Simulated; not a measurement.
# Li4Si at 11 levels of theory: results, times and hardware

Li4Si has 5 atoms, and is taken here as neutral and with spin multiplicity 5, which need not be its ground state. A run at the CCSD(T)/def2-TZVPP level (118 basis functions) took 11 s, on 4 threads of an Arm Neoverse V1, building on an earlier run. Every run below took under a minute.

Neighbour distances: Li–Si 2.60 Å, Li–Li 2.60 Å. Single points, run with an electronic-structure code. Settings: unrestricted. Each run used 4 threads of an Arm Neoverse V1.

| Method | Basis | Energy (hartree) | Correlation energy (hartree) | Wall time | Notes |
| --- | --- | --- | --- | --- | --- |
| LDA | def2-TZVP (93 functions) | −317.79132 | – | 0.55 s | no search from other starts; started from an earlier run |
| PBE-D4 | def2-TZVP (93 functions) | −319.26403 | – | 1.1 s | no search from other starts; started from an earlier run |
| B97M-V | def2-TZVP (93 functions) | −319.51058 | – | 4.7 s | no search from other starts; started from an earlier run |
| r²SCAN-D4 | def2-TZVP (93 functions) | −319.45368 | – | 2.6 s | no search from other starts; started from an earlier run |
| HF | STO-3G (29 functions) | −314.95835 | – | 0.10 s | no search from other starts |
| PBE0-D4 | def2-TZVP (93 functions) | −319.30784 | – | 1.7 s | started from an earlier run |
| ωB97M-V | def2-TZVP (93 functions) | −319.41763 | – | 4.6 s | no search from other starts; started from an earlier run |
| B2PLYP | def2-TZVP (93 functions) | −319.34029 | – | 1.7 s | 5 frozen orbitals; no search from other starts; started from an earlier run |
| MP2 | def2-TZVP (93 functions) | −318.92534 | −0.22852 | 0.45 s | 5 frozen orbitals; no search from other starts; started from an earlier run |
| RPA@PBE | def2-TZVP (93 functions) | −319.18243 | −0.50836 | 1.5 s | 5 frozen orbitals; no search from other starts; started from an earlier run |
| CCSD(T) | def2-TZVPP (118 functions) | −318.98192 | −0.28235 | 11 s | 5 frozen orbitals; no search from other starts; started from an earlier run |

No ratio to PBE-D4/def2-TZVP is drawn for the higher levels, because of different settings or a start from an earlier run.

The CCSD(T)/def2-TZVPP run was launched with `dft run in.yaml --threads 4 --pin off --events-out ev --progress --plain --max-ram 3916MiB`.

Each time is the wall time of a single run on a shared host, where other jobs can slow it. The times of the program are those of a development build of December 2026. Unless noted, its times include a search for a lower state from other starts. Results belong to these settings; their convergence is not shown here.
